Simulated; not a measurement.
# Timings for C4H2ClN3: HF and r²SCAN

C4H2ClN3 (SMILES C#Cc1nnc(Cl)[nH]1) has 10 atoms, and is taken here as neutral and with spin multiplicity 1. A run at the r²SCAN-D4/def2-SVP level (126 basis functions) took 2.5 s, on 2 threads of an Intel Xeon at 2.7 GHz.

Neighbour distances include: C–Cl 1.69 Å, N–N 1.33 Å, C–N 1.30 to 1.38 Å, C–C 1.20 to 1.40 Å. Single points, computed with an electronic-structure code. Each one ran with 2 threads of an Intel Xeon at 2.7 GHz.
- r²SCAN-D4 (def2-SVP, 126 functions; no search from other starts): 2.5 s; energy −777.39846 hartree
- HF (STO-3G, 46 functions): 0.39 s; energy −766.44470 hartree

No cost ratio is given, since the runs differ in settings.

The r²SCAN-D4/def2-SVP run was launched with `dft run input.yaml --threads 2 --pin off --max-ram 4350MiB --events-out events.jsonl --progress --plain --runs-dir runs`.

Times are wall-clock times, each measured once on a host shared with other jobs, which makes it rough. The program was a development build of December 2026, and later builds may differ in speed. Unless noted, its times include a search for a lower state from other starts. Results belong to these settings; their convergence is not shown here.
